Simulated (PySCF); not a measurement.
# C2H13BN2Si2: results and run times by method

C2H13BN2Si2 (SMILES CN(C)[SiH2]B[SiH2]N) has 20 atoms, and is taken here as neutral and with spin multiplicity 1. A run at the B3LYP/def2-SVP level (171 basis functions) finished in 8.7 s in PySCF, on 1 thread of an Intel Xeon 6975P-C (Granite Rapids). Every run below took under a minute.

Neighbour distances include: Si–N 1.73 to 1.74 Å, B–Si 1.96 Å, C–N 1.44 Å, Si–H 1.48 to 1.49 Å. NMR calculation, computed with PySCF 2.14.0 (with in-house routines). Settings: pcSseg-1 (198 functions); density fitting; continuum solvent, tetrahydrofuran. WP04 took 22 s on 1 thread of an Intel Xeon 6975P-C (Granite Rapids). Result: mean C shielding 130.8 ppm, mean H shielding 28.47 ppm, HOMO–LUMO gap 2.79 eV.

The geometry is the same as above. Single point, run with PySCF 2.14.0 (with in-house routines). Settings: def2-SVP (171 functions); density fitting; continuum solvent, tetrahydrofuran. B3LYP took 8.7 s on 1 thread of an Intel Xeon 6975P-C (Granite Rapids). Result: energy −797.05765 hartree, HOMO–LUMO gap 2.98 eV, dipole 1.80 D.

Times are wall-clock times, each measured once on a host shared with other jobs, which makes it rough. Results belong to these settings; their convergence is not shown here.
